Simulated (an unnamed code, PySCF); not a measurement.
# Timings for C3H8Si: PBE, CCSD(T) and more

C3H8Si (SMILES [SiH3]C1CC1) has 12 atoms, and is taken here as neutral and with spin multiplicity 1. A run at the CCSD(T)/def2-TZVPP level (247 basis functions) needed 5.3 min in the unnamed code, on 2 threads of an AMD EPYC 7B13 (Zen 3).

Neighbour distances: Si–C 1.85 Å, C–C 1.49 to 1.51 Å, Si–H 1.49 Å, C–H 1.08 to 1.09 Å. Single points, computed with the unnamed code. Hardware for each run: 2 threads of an AMD EPYC 7B13 (Zen 3).

| Method | Basis | Energy (hartree) | Correlation energy (hartree) | HOMO–LUMO gap (eV) | Dipole (D) | Wall time | Notes |
| --- | --- | --- | --- | --- | --- | --- | --- |
| BLYP-D4 | def2-TZVPP (247 functions) | −408.57913 | – | 7.07 | – | 2.5 s |  |
| revPBE-D4 | def2-TZVPP (247 functions) | −408.57000 | – | 7.16 | – | 2.5 s |  |
| B97M-V | def2-TZVPP (247 functions) | −408.57240 | – | 7.60 | – | 10 s |  |
| r²SCAN-D4 | def2-TZVPP (247 functions) | −408.53924 | – | 7.83 | 1.02 | 5.5 s | also forces |
| HSE06-D4 | def2-TZVPP (247 functions) | −408.36216 | – | 8.41 | – | 3.7 s |  |
| LC-ωPBE | def2-TZVPP (247 functions) | −408.48038 | – | 14.03 | – | 3.2 s |  |
| PBE0-D4 | def2-TZVPP (247 functions) | −408.37727 | – | 9.18 | – | 3.4 s |  |
| PBE-QIDH | def2-TZVPP (247 functions) | −408.26945 | – | – | – | 6.0 s | 8 frozen orbitals |
| MP2 | def2-QZVPP (481 functions) | −407.90692 | −0.68036 | – | – | 29 s | 8 frozen orbitals |
| RPA@PBE | def2-TZVPP (247 functions) | −408.28196 | −1.11273 | – | – | 6.5 s | 8 frozen orbitals |
| CCSD(T) | def2-TZVPP (247 functions) | −407.92743 | −0.71538 | – | – | 5.3 min | 8 frozen orbitals |

With matching settings and hardware, PBE-QIDH/def2-TZVPP took about 2.4 times as long as BLYP-D4/def2-TZVPP, RPA@PBE/def2-TZVPP about 2.6 times and CCSD(T)/def2-TZVPP about 130 times. No ratio to BLYP-D4/def2-TZVPP is drawn for r²SCAN-D4/def2-TZVPP or MP2/def2-QZVPP, since the runs differ in settings.

Another geometry was used too. Neighbour distances: Si–C 1.87 Å, C–C 1.49 to 1.51 Å, Si–H 1.50 Å, C–H 1.09 to 1.10 Å. NMR calculations, run with PySCF 2.14.0 (with in-house routines). Settings: pcSseg-2 (263 functions); density fitting. Each one ran with 1 thread of an Arm Neoverse V1.

| Method | Mean C shielding (ppm) | Mean H shielding (ppm) | HOMO–LUMO gap (eV) |
| --- | --- | --- | --- |
| PBE | 178.4 | 29.45 | 6.86 |
| PBE0 | 184.3 | 29.57 | 8.85 |

The CCSD(T)/def2-TZVPP run was launched with `dft run in.yaml --threads 2 --pin off --events-out ev --progress --plain --max-ram 4352MiB`.

Times are wall-clock times, each measured once on a host shared with other jobs, which makes it rough. The times of the unnamed code are those of a development build of December 2026. Unless noted, its times include a search for a lower state from other starts. Results belong to these settings; their convergence is not shown here.
